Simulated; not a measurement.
# Si2H4Se: results and run times by method

Si2H4Se (SMILES [SiH]#[Se][SiH3]) has 7 atoms, and is taken here as neutral and with spin multiplicity 1. A run at the CCSD(T)/def2-TZVP level (146 basis functions) took 74 s, on 1 thread of an Intel Xeon at 2.5 GHz (Skylake/Cascade Lake).

Neighbour distances: Si–Se 2.28 to 2.31 Å, Si–H 1.46 to 1.49 Å. Single points, computed with an electronic-structure code. Each one ran with 1 thread of an Intel Xeon at 2.5 GHz (Skylake/Cascade Lake).

| Method | Basis | Energy (hartree) | Wall time | Notes |
| --- | --- | --- | --- | --- |
| r²SCAN-D4 | def2-SVP (88 functions) | −2982.39863 | 6.0 s | no search from other starts |
| HF | STO-3G (40 functions) | −2947.09866 | 1.5 s |  |

No cost ratio is given, since the runs differ in settings. A busy host probably lengthened the run of r²SCAN-D4/def2-SVP.

Another geometry was used too. Neighbour distances: Si–Se 2.29 to 2.32 Å, Si–H 1.48 to 1.53 Å. Single point, computed with an electronic-structure code. Settings: def2-TZVP (146 functions). CCSD(T) (19 frozen orbitals) took 74 s on 1 thread of an Intel Xeon at 2.5 GHz (Skylake/Cascade Lake). Result: energy −2980.61250 hartree, correlation energy −0.55299 hartree.

The CCSD(T)/def2-TZVP run was launched with `dft run input.yaml --threads 1 --pin off --max-ram 2610MiB --events-out events.jsonl --progress --plain --runs-dir runs`.

Each time is the wall time of a single run on a host shared with other jobs, which makes it rough. The times of the program are those of a development build of December 2026. Unless noted, its times include a search for a lower state from other starts. The results hold for the settings shown, and need not be converged.
